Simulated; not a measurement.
C3H3BrF2: results and run times by method

C3H3BrF2 (SMILES FCC=C(F)Br) has 9 atoms, and is taken here as neutral and with spin multiplicity 1. A run at the r²SCAN-D4/def2-SVP level (117 basis functions) finished in 2.0 s, on 2 threads of an Intel Xeon.

Neighbour distances: C–Br 1.89 Å, C–F 1.33 to 1.37 Å, C–C 1.32 to 1.49 Å, C–H 1.08 to 1.10 Å. Single points, run with an electronic-structure code. Hardware for each run: 2 threads of an Intel Xeon.

Method     Basis                     Energy (hartree)  Wall time  Notes
r²SCAN-D4  def2-SVP (117 functions)  −2889.20756       2.0 s      no search from other starts
HF         STO-3G (46 functions)     −2854.65776       0.43 s

No cost ratio is given, since the runs differ in settings.

The r²SCAN-D4/def2-SVP run was launched with:
    dft run input.yaml --threads 2 --pin off --max-ram 4350MiB --events-out events.jsonl --progress --plain --runs-dir runs

Times are wall-clock times, each measured once on a host shared with other jobs, which makes it rough. The times of the program are those of a development build of December 2026. Unless noted, its times include a search for a lower state from other starts. Results belong to these settings; their convergence is not shown here.
